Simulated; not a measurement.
# How long does r²SCAN take for LiScAu2?

The system is a crystal of composition LiScAu2. A relaxation of cell and atoms at the r²SCAN level (4 atoms, 12×12×12 k mesh) took 79 s, on 1 thread of an Intel Xeon Platinum 8375C (Ice Lake). Every run below took under five minutes.

Starting cell: 4 atoms, space group Fm-3m, edges of 4.622 Å, angles of 60°, 17.45 Å³ per atom. Relaxations of cell and atoms, computed with an electronic-structure code. Settings: a 12×12×12 k mesh; no spin polarisation.
- PBE (plane waves to 420 eV with PAW): 9.8 s on 1 thread of an AMD EPYC 9R45 (Zen 5); relaxed volume 17.85 Å³/atom, no gap
- r²SCAN (plane waves to 500 eV with PAW): 79 s on 1 thread of an Intel Xeon Platinum 8375C (Ice Lake); relaxed volume 17.41 Å³/atom, no gap

No ratio is drawn from the two times, since the runs differ in hardware and settings.

The r²SCAN run was launched with `dft run input.yaml --threads 1 --pin off --max-ram 2560MiB --backend cpu --events-out ev --progress --plain --runs-dir out`.

Each time is the wall time of a single run on a host shared with other jobs, which makes it rough. The times of the program are those of a development build of December 2026. The results hold for the settings shown, and need not be converged.
